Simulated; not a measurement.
# How long does PBE0 take for B3Si?

B3Si has 4 atoms, and is taken here with a charge of −1 and with spin multiplicity 3, which need not be its ground state. A run at the PBE0-D4/def2-TZVPD level (154 basis functions) took 2.3 s, on 4 threads of an Arm Neoverse V1. Every run below took under ten seconds.

Neighbour distances: B–Si 1.92 Å, B–B 1.54 to 1.94 Å. Single points, run with an electronic-structure code. Settings: def2-TZVPD (154 functions); unrestricted; no search from other starts. Each one ran with 4 threads of an Arm Neoverse V1.
- PBE-D4 (started from an earlier run): 1.9 s; energy −363.64372 hartree
- r²SCAN-D4 (started from an earlier run): 4.1 s; energy −363.83033 hartree
- PBE0-D4: 2.3 s; energy −363.67561 hartree

No ratio to PBE-D4 is drawn for r²SCAN-D4 or PBE0-D4, because of different settings or a start from an earlier run. The highest filled level lies above zero in at least one run, where the extra charge is then held only by the finite basis.

The PBE0-D4 run was launched with `dft run in.yaml --threads 4 --pin off --events-out ev --progress --plain --max-ram 3916MiB`.

Each time is the wall time of a single run on a shared host, where other jobs can slow it. The times of the program are those of a development build of December 2026. The results hold for the settings shown, and need not be converged.
